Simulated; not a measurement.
# ZrTi3Ge8 at 2 levels of theory: results, times and hardware

The system is a crystal of composition ZrTi3Ge8. A run at the r²SCAN level (12 atoms, 8×8×4 k mesh) finished in 2.9 min, on 4 threads of an Intel Xeon Platinum 8259CL (Cascade Lake).

Cell: 12 atoms, space group C222, edges of 5.082, 5.082 and 8.931 Å, angles of 90°, 90° and 119.4°, 16.75 Å³ per atom. Single points with forces, stress, bands on a path, DOS, populations and fields on a grid, run with an electronic-structure code. Settings: an 8×8×4 k mesh; no spin polarisation. Each one ran with 4 threads of an Intel Xeon Platinum 8259CL (Cascade Lake).

| Method | Basis | Gap (eV) | Pressure (GPa) | Largest force (eV/Å) | Wall time |
| --- | --- | --- | --- | --- | --- |
| PBE | PAW, 420 eV | none | 0.0 | 0.005 | 1.7 min |
| r²SCAN | PAW, 500 eV | none | −2.3 | 0.049 | 2.9 min |

No cost ratio is given, since the runs differ in settings.

Starting cell: 12 atoms, space group C222, edges of 5.090, 6.212 and 6.212 Å, angles of 90.9°, 90° and 90°, 16.36 Å³ per atom. Relaxation of cell and atoms, run with an electronic-structure code. Settings: plane waves to 500 eV with PAW; an 8×6×6 k mesh; no spin polarisation. r²SCAN took 11 min on 2 threads of an Intel Xeon Platinum 8259CL (Cascade Lake). Result: relaxed volume 16.42 Å³/atom, no gap.

The r²SCAN (single point) run was launched with `dft run input.yaml --threads 4 --pin off --max-ram 8192MiB --backend cpu --events-out ev --progress --plain --runs-dir out`.

Each time is the wall time of a single run on a host shared with other jobs, which makes it rough. The times of the program are those of a development build of December 2026. The results hold for the settings shown, and need not be converged.
